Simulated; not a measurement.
# CH2NaSi at 3 levels of theory: results, times and hardware

CH2NaSi (SMILES [CH]1[Na-][SiH+]1) has 5 atoms, and is taken here as neutral and with spin multiplicity 2. A run at the CCSD(T)/def2-TZVP level (112 basis functions) took 45 s, on 1 thread of an Intel Xeon Platinum 8488C (Sapphire Rapids). Every run below took under a minute.

Neighbour distances include: Na–Si 2.82 Å, Si–C 1.75 Å, Na–C 2.33 Å, Si–H 1.51 Å. Single points, computed with an electronic-structure code. Settings: unrestricted. Each one ran with 1 thread of an Intel Xeon Platinum 8488C (Sapphire Rapids).
- r²SCAN-D4 (def2-SVP, 57 functions; no search from other starts): 3.3 s; energy −490.70238 hartree
- HF (STO-3G, 25 functions): 0.30 s; energy −483.79191 hartree

No cost ratio is given, since the runs differ in settings. ⟨S²⟩ of the unrestricted determinant reaches 1.41, against 0.75 for a pure spin state.

Another geometry was used too. Neighbour distances include: Na–Si 2.74 Å, Si–C 1.73 Å, Na–C 2.44 Å, Si–H 1.53 Å. Single point, computed with an electronic-structure code. Settings: def2-TZVP (112 functions); unrestricted. CCSD(T) (7 frozen orbitals) took 45 s on 1 thread of an Intel Xeon Platinum 8488C (Sapphire Rapids). Result: energy −490.20384 hartree, correlation energy −0.47248 hartree.

⟨S²⟩ of the unrestricted determinant reaches 1.08, against 0.75 for a pure spin state. The T1 diagnostic reaches 0.049, so coupled cluster is less dependable here than usual.

The CCSD(T)/def2-TZVP run was launched with `dft run input.yaml --threads 1 --pin off --max-ram 2610MiB --events-out events.jsonl --progress --plain --runs-dir runs`.

Each time is the wall time of a single run on a shared host, where other jobs can slow it. The times of the program are those of a development build of December 2026. Unless noted, its times include a search for a lower state from other starts. Results belong to these settings; their convergence is not shown here.
